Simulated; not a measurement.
# The cost of calculations on C4H8B2Si

C4H8B2Si (SMILES BC1=CBC=C1[SiH3]) has 15 atoms, and is taken here as neutral and with spin multiplicity 1. A run at the CCSD(T)/def2-SVP level (142 basis functions) finished in 82 s, on 2 threads of an Intel Xeon at 2.5 GHz (Skylake/Cascade Lake). Every run below took under five minutes.

Neighbour distances include: Si–C 1.89 Å, C–C 1.37 to 1.55 Å, B–C 1.55 to 1.61 Å, Si–H 1.50 to 1.51 Å. Single points, run with an electronic-structure code. Each run used 2 threads of an Intel Xeon at 2.5 GHz (Skylake/Cascade Lake).

| Method | Basis | Energy (hartree) | Correlation energy (hartree) | Wall time | Notes |
| --- | --- | --- | --- | --- | --- |
| MP2 | def2-TZVPP (340 functions) | −495.37304 | −0.93689 | 64 s | 11 frozen orbitals |
| CCSD(T) | def2-SVP (142 functions) | −494.99404 | −0.87976 | 82 s | 11 frozen orbitals |

No cost ratio is given, since the runs differ in settings.

Another geometry was used too. Neighbour distances include: Si–C 1.88 Å, C–C 1.35 to 1.52 Å, B–C 1.54 to 1.58 Å, Si–H 1.47 Å. Single point, computed with an electronic-structure code. Settings: def2-SVP (142 functions); no search from other starts. r²SCAN-D4 took 11 s on 2 threads of an Intel Xeon at 2.5 GHz (Skylake/Cascade Lake). Result: energy −495.93026 hartree, HOMO–LUMO gap 1.77 eV.

The CCSD(T)/def2-SVP run was launched with `dft run input.yaml --threads 2 --pin off --max-ram 5220MiB --events-out events.jsonl --progress --plain --runs-dir runs`.

Each time is the wall time of a single run on a host shared with other jobs, which makes it rough. The times of the program are those of a development build of December 2026. Unless noted, its times include a search for a lower state from other starts. The results hold for the settings shown, and need not be converged.
